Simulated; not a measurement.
# C8H18O2Sn: results and run times by method

C8H18O2Sn (SMILES CC(C)(C)[O][Sn][O]C(C)(C)C) has 29 atoms, and is taken here as neutral and with spin multiplicity 1. A run at the CCSD(T)/def2-TZVPP level (612 basis functions) took 1.7 min, on one NVIDIA H100 GPU and 11 threads of an AMD EPYC 7R13 (Zen 3). Every run below took under five minutes.

Neighbour distances: Sn–O 1.96 to 1.99 Å, C–O 1.41 to 1.42 Å, C–C 1.52 Å, C–H 1.09 Å. Single points, computed with an electronic-structure code. Settings: core potential. Each run used one NVIDIA H100 GPU and 11 threads of an AMD EPYC 7R13 (Zen 3).

| Method | Basis | Energy (hartree) | Correlation energy (hartree) | HOMO–LUMO gap (eV) | Dipole (D) | Wall time | Notes |
| --- | --- | --- | --- | --- | --- | --- | --- |
| BLYP-D4 | def2-TZVPP (612 functions) | −680.48706 | – | 3.25 | – | 6.0 s |  |
| revPBE-D4 | def2-TZVPP (612 functions) | −680.66531 | – | 3.31 | – | 6.5 s |  |
| B97M-V | def2-TZVPP (612 functions) | −680.66424 | – | 3.54 | – | 7.5 s |  |
| r²SCAN-D4 | def2-TZVPP (612 functions) | −680.51125 | – | 3.60 | 1.84 | 6.5 s | also forces |
| BHLYP-D4 | def2-TZVPP (612 functions) | −680.37171 | – | 6.90 | – | 6.0 s |  |
| HSE06-D4 | def2-TZVPP (612 functions) | −680.13575 | – | 4.37 | – | 7.0 s |  |
| PBE0-D4 | def2-TZVPP (612 functions) | −680.16591 | – | 5.13 | – | 10 s |  |
| PBE-QIDH | def2-TZVPP (612 functions) | −679.88753 | – | – | – | 7.5 s | 14 frozen orbitals |
| MP2 | def2-QZVPP (1192 functions) | −679.30164 | −2.54142 | – | – | 12 s | 14 frozen orbitals |
| RPA@PBE | def2-TZVPP (612 functions) | −680.11999 | −3.51608 | – | – | 9.5 s | 14 frozen orbitals |
| CCSD(T) | def2-TZVPP (612 functions) | −679.10022 | −2.36415 | – | – | 1.7 min | 14 frozen orbitals |

No ratio to BLYP-D4/def2-TZVPP is drawn for the higher levels, because of different settings or a GPU on a shared host.

The CCSD(T)/def2-TZVPP run was launched with `dft run in.yaml --threads 11 --pin off --events-out ev --progress --plain --max-ram 174080MiB --backend cuda --devices 0, --max-vram 75GiB`.

Times are wall-clock times, each measured once on a host shared with other jobs, which makes it rough. The program was a development build of December 2026, and later builds may differ in speed. Unless noted, its times include a search for a lower state from other starts. The results hold for the settings shown, and need not be converged.
